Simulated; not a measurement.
# GaPNH2F2: results and run times by method

GaPNH2F2 has 7 atoms, and is taken here as neutral and with spin multiplicity 2. A run at the r²SCAN-D4/def2-SVP level (102 basis functions) needed 1.4 s, on 2 threads of an AMD EPYC 9R45 (Zen 5).

Neighbour distances include: Ga–P 2.81 Å, Ga–F 1.81 Å, P–F 1.65 Å, P–N 1.69 Å. Single points, run with an electronic-structure code. Settings: unrestricted. Hardware for each run: 2 threads of an AMD EPYC 9R45 (Zen 5).

| Method | Basis | Energy (hartree) | Wall time | Notes |
| --- | --- | --- | --- | --- |
| r²SCAN-D4 | def2-SVP (102 functions) | −2521.19628 | 1.4 s | no search from other starts |
| HF | STO-3G (44 functions) | −2488.83422 | 2.7 s |  |

No ratio is drawn from the two times, since the runs differ in settings. ⟨S²⟩ of the unrestricted determinant reaches 1.36, against 0.75 for a pure spin state.

The r²SCAN-D4/def2-SVP run was launched with `dft run input.yaml --threads 2 --pin off --max-ram 4350MiB --events-out events.jsonl --progress --plain --runs-dir runs`.

Each time is the wall time of a single run on a host shared with other jobs, which makes it rough. The times of the program are those of a development build of December 2026. Unless noted, its times include a search for a lower state from other starts. The results hold for the settings shown, and need not be converged.
